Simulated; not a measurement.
# The cost of calculations on LaW22S48

The system is a supercell of composition LaW22S48 with a charge of −4 per cell. A run at the HSE06 level (71 atoms, 1×1×1 shifted k mesh) needed 43 s, on one NVIDIA H100 GPU and 4 threads of an AMD EPYC 7R13 (Zen 3). Every run below took under a minute.

Cell: 71 atoms, edges of 10.833, 10.833 and 12.165 Å, angles of 90°, 90° and 120°, 17.41 Å³ per atom. Single points with forces, run with an electronic-structure code. Settings: a 1×1×1 shifted k mesh; spin-polarised; total moment held. Hardware for each run: one NVIDIA H100 GPU and 4 threads of an AMD EPYC 7R13 (Zen 3).

| Method | Basis | Gap (eV) | Largest force (eV/Å) | Net moment (μB) | Wall time |
| --- | --- | --- | --- | --- | --- |
| r²SCAN | PAW (an earlier set), 500 eV | 0.32 | 0.336 | 1.00 | 11 s |
| HSE06 | PAW (an earlier set), 420 eV | – | 0.572 | – | 43 s |

No ratio is drawn from the two times, since the runs differ in settings. At one k point in this cell, the results of HSE06 may be off.

Each time is the wall time of a single run on a host shared with other jobs, which makes it rough. Other jobs may have used the GPU too. The program was a development build of December 2026, and later builds may differ in speed. With spin, its times can include a search for a lower state. Gaps lie between the cell's highest filled and lowest empty level on the k mesh. Results belong to these settings; their convergence is not shown here.
